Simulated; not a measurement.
# CH5FGe2 at 4 levels of theory: results, times and hardware

CH5FGe2 (SMILES [F][Ge][CH2][GeH3]) has 9 atoms, and is taken here as neutral and with spin multiplicity 1. A run at the CCSD(T)/def2-SVP level (117 basis functions) needed 42 s, on 2 threads of an Arm Neoverse N1.

Neighbour distances: Ge–F 1.77 Å, Ge–C 1.97 to 1.98 Å, Ge–H 1.53 to 1.55 Å, C–H 1.10 Å. Single points, run with an electronic-structure code. Each run used 2 threads of an Arm Neoverse N1.

| Method | Basis | Energy (hartree) | Correlation energy (hartree) | HOMO–LUMO gap (eV) | Dipole (D) | Wall time | Notes |
| --- | --- | --- | --- | --- | --- | --- | --- |
| PBE0 | def2-TZVPD (230 functions) | −4294.37102 | – | 4.52 | 2.23 | 21 s | also forces |
| MP2 | def2-TZVPP (228 functions) | −4291.95164 | −0.92236 | – | – | 15 s | 20 frozen orbitals |
| CCSD(T) | def2-SVP (117 functions) | −4291.14696 | −0.82081 | – | – | 42 s | 20 frozen orbitals |

No ratio to PBE0/def2-TZVPD is drawn for MP2/def2-TZVPP or CCSD(T)/def2-SVP, since the runs differ in settings.

Another geometry was used too. Neighbour distances: Ge–F 1.83 Å, Ge–C 1.96 to 2.04 Å, Ge–H 1.50 Å, C–H 1.09 Å. Single point, run with an electronic-structure code. Settings: def2-SVP (117 functions); no search from other starts. r²SCAN-D4 took 4.2 s on 2 threads of an Arm Neoverse N1. Result: energy −4294.25770 hartree.

The CCSD(T)/def2-SVP run was launched with `dft run input.yaml --threads 2 --pin off --max-ram 4350MiB --events-out events.jsonl --progress --plain --runs-dir runs`.

Times are wall-clock times, each measured once on a host shared with other jobs, which makes it rough. The times of the program are those of a development build of December 2026. Unless noted, its times include a search for a lower state from other starts. Results belong to these settings; their convergence is not shown here.
